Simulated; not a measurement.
# Timings for LaInO3: PBE, HSE06 and more

The system is a crystal of composition LaInO3. A run at the HSE06 level (20 atoms, 4×2×4 k mesh) finished in 4.5 min, on one NVIDIA H100 GPU and 2 threads of an AMD EPYC 7R13 (Zen 3).

Cell: 20 atoms, space group Pnma, edges of 5.950, 8.250 and 5.735 Å, angles of 90°, 14.08 Å³ per atom. Single points with forces, stress and bands on a path, computed with an electronic-structure code. Settings: no spin polarisation. Each one ran with one NVIDIA H100 GPU and 2 threads of an AMD EPYC 7R13 (Zen 3).
- PBE (plane waves to 420 eV with PAW; 4×4×4 mesh; also fields on a grid): 24 s; gap 2.92 eV, pressure 3.8 GPa, largest force 0.178 eV/Å
- r²SCAN (plane waves to 500 eV with PAW; 4×4×4 mesh; also fields on a grid): 15 s; gap 3.50 eV, pressure 0.0 GPa, largest force 0.002 eV/Å
- HSE06 (plane waves to 420 eV with PAW; 4×2×4 mesh): 4.5 min; gap 4.31 eV, pressure −1.1 GPa, largest force 0.081 eV/Å
- PBE0 (plane waves to 420 eV with PAW; 4×2×4 mesh): 3.4 min; gap 5.03 eV, pressure −1.1 GPa, largest force 0.071 eV/Å

No ratio to PBE is drawn for r²SCAN, HSE06 or PBE0, since the runs differ in settings.

Starting cell: 20 atoms, space group Pnma, edges of 5.940, 8.216 and 5.723 Å, angles of 90°, 13.97 Å³ per atom. Relaxations of cell and atoms, computed with an electronic-structure code. Settings: a 4×4×4 k mesh; no spin polarisation.
- LDA (plane waves to 420 eV with PAW (an earlier set)): 49 s on 8 threads of an AMD EPYC 9R45 (Zen 5); relaxed volume 13.53 Å³/atom, gap 3.02 eV
- r²SCAN (plane waves to 500 eV with PAW (an earlier set); also fields on a grid): 2.9 min on 8 threads of an Intel Xeon Platinum 8259CL (Cascade Lake); relaxed volume 14.08 Å³/atom, gap 3.50 eV

No cost ratio is given, since the runs differ in hardware and settings.

The r²SCAN (relaxation) run was launched with `dft run input.yaml --threads 8 --pin off --max-ram 22528MiB --backend cpu --events-out ev --progress --plain --runs-dir out`.

Each time is the wall time of a single run on a shared host, where other jobs can slow it. Other jobs may have used the GPU too. The program was a development build of December 2026, and later builds may differ in speed. Gaps are read on the k mesh, which can miss the band edges. The results hold for the settings shown, and need not be converged.
